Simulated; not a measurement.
# The cost of calculations on C2H6F2Si

C2H6F2Si (SMILES CC[SiH](F)F) has 11 atoms, and is taken here as neutral and with spin multiplicity 1. A run at the CCSD(T)/def2-TZVPP level (250 basis functions) took 3.4 min, on 4 threads of an Arm Neoverse V1. Every run below took under five minutes.

Neighbour distances include: Si–F 1.59 Å, Si–C 1.85 Å, C–C 1.53 Å, Si–H 1.48 Å. Single points, computed with an electronic-structure code. Each one ran with 4 threads of an Arm Neoverse V1.

| Method | Basis | Energy (hartree) | Correlation energy (hartree) | HOMO–LUMO gap (eV) | Dipole (D) | Wall time | Notes |
| --- | --- | --- | --- | --- | --- | --- | --- |
| LDA | def2-TZVPP (250 functions) | −566.08674 | – | 7.32 | – | 1.3 s |  |
| revPBE-D4 | def2-TZVPP (250 functions) | −569.14068 | – | 7.52 | – | 2.1 s |  |
| B97M-V | def2-TZVPP (250 functions) | −569.13837 | – | 8.07 | – | 10 s |  |
| r²SCAN-D4 | def2-TZVPP (250 functions) | −569.12616 | – | 8.34 | 2.12 | 5.5 s | also forces |
| HSE06-D4 | def2-TZVPP (250 functions) | −568.85389 | – | 8.94 | – | 3.2 s |  |
| PBE0-D4 | def2-TZVPP (250 functions) | −568.87413 | – | 9.72 | – | 2.9 s |  |
| r²SCAN0-D4 | def2-TZVPP (250 functions) | −569.09183 | – | 10.30 | – | 5.5 s |  |
| B2PLYP | def2-TZVPP (250 functions) | −568.98298 | – | – | – | 6.0 s | 9 frozen orbitals |
| MP2 | def2-QZVPP (478 functions) | −568.40258 | −1.05180 | – | – | 23 s | 9 frozen orbitals |
| RPA@PBE | def2-TZVPP (250 functions) | −568.82046 | −1.55248 | – | – | 6.0 s | 9 frozen orbitals |
| CCSD(T) | def2-TZVPP (250 functions) | −568.36563 | −1.03786 | – | – | 3.4 min | 9 frozen orbitals |

With matching settings and hardware, B2PLYP/def2-TZVPP took about 4.6 times as long as LDA/def2-TZVPP, RPA@PBE/def2-TZVPP about 4.6 times and CCSD(T)/def2-TZVPP about 150 times. No ratio to LDA/def2-TZVPP is drawn for r²SCAN-D4/def2-TZVPP or MP2/def2-QZVPP, since the runs differ in settings.

The CCSD(T)/def2-TZVPP run was launched with `dft run in.yaml --threads 4 --pin off --events-out ev --progress --plain --max-ram 10444MiB`.

Each time is the wall time of a single run on a shared host, where other jobs can slow it. The program was a development build of December 2026, and later builds may differ in speed. Unless noted, its times include a search for a lower state from other starts. The results hold for the settings shown, and need not be converged.
